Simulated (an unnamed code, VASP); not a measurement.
# GeSi30: results and run times by method

The system is a supercell of composition GeSi30. A run at the HSE06 level (31 atoms, 1×1×1 shifted k mesh) finished in 11 min in VASP, with 1 MPI rank on a virtual AMD Turin.

Cell: 31 atoms, edges of 9.474 Å, angles of 109.5°, 21.12 Å³ per atom. Single points with forces and stress, computed with VASP 6.6.1. Settings: plane waves to 410 eV with PAW (Ge_d, Si); no spin polarisation.

| Method | k mesh | Gap (eV) | Pressure (GPa) | Largest force (eV/Å) | Wall time | Hardware | Notes |
| --- | --- | --- | --- | --- | --- | --- | --- |
| PBE | 2×2×2 shifted | none | −1.7 | 0.175 | 3.6 min | 1 MPI rank, Intel Xeon (Emerald Rapids) | also fields on a grid |
| HSE06 | 1×1×1 shifted | 0.86 | −3.4 | 0.214 | 11 min | 1 MPI rank, virtual AMD Turin | PRECFOCK = Fast |

No ratio is drawn from the two times, since the runs differ in hardware and settings. The time of HSE06 includes a first step with PBE, which took 1.9 min. A busy host probably lengthened the run of HSE06.

The cell is the same as above. Single points with forces, run with the unnamed code. Settings: a 1×1×1 shifted k mesh; no spin polarisation. Each run used 8 threads of an AMD EPYC 9R45 (Zen 5).

| Method | Basis | Gap (eV) | Largest force (eV/Å) |
| --- | --- | --- | --- |
| PBE | PAW (an earlier set), 550 eV | 0.44 | 0.018 |
| r²SCAN | PAW (an earlier set), 500 eV | 0.54 | 0.241 |

Each step of the HSE06 run was launched with `mpirun -np 1 vasp_std > vasp.out`.

Each time is the wall time of a single run on a host shared with other jobs, which makes it rough. The unnamed code was a development build of December 2026. Gaps lie between the cell's highest filled and lowest empty level on the k mesh. The 1×1×1 mesh is coarse, and a denser one would cost more. Results belong to these settings; their convergence is not shown here.
